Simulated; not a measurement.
# How long does r²SCAN take for B4AsN3?

The system is a crystal of composition B4AsN3. A run at the r²SCAN level (8 atoms, 10×10×10 k mesh) took 21 s, on 4 threads of an AMD EPYC (Zen 3). Every run below took under five minutes.

Cell: 8 atoms, space group R3m, edges of 9.386 Å, angles of 16.9°, 7.60 Å³ per atom. Single points with forces, stress and bands on a path, computed with an electronic-structure code. Settings: a 10×10×10 k mesh; no spin polarisation. Each one ran with 4 threads of an AMD EPYC (Zen 3).
- PBE (plane waves to 420 eV with PAW; also fields on a grid): 12 s; no gap, pressure 3.5 GPa, largest force 0.357 eV/Å
- r²SCAN (plane waves to 500 eV with PAW): 21 s; no gap, pressure 0.0 GPa, largest force 0.002 eV/Å

No cost ratio is given, since the runs differ in settings.

Starting cell: 8 atoms, space group R3m, edges of 9.436 Å, angles of 16.8°, 7.68 Å³ per atom. Relaxation of cell and atoms, run with an electronic-structure code. Further output: fields on a grid. Settings: plane waves to 500 eV with PAW; a 10×10×10 k mesh; no spin polarisation. r²SCAN took 94 s on 4 threads of an AMD EPYC (Zen 3). Result: relaxed volume 7.60 Å³/atom, no gap.

The r²SCAN (single point) run was launched with `dft run input.yaml --threads 4 --pin off --max-ram 6451MiB --backend cpu --events-out ev --progress --plain --runs-dir out`.

Times are wall-clock times, each measured once on a host shared with other jobs, which makes it rough. The times of the program are those of a development build of December 2026. The results hold for the settings shown, and need not be converged.
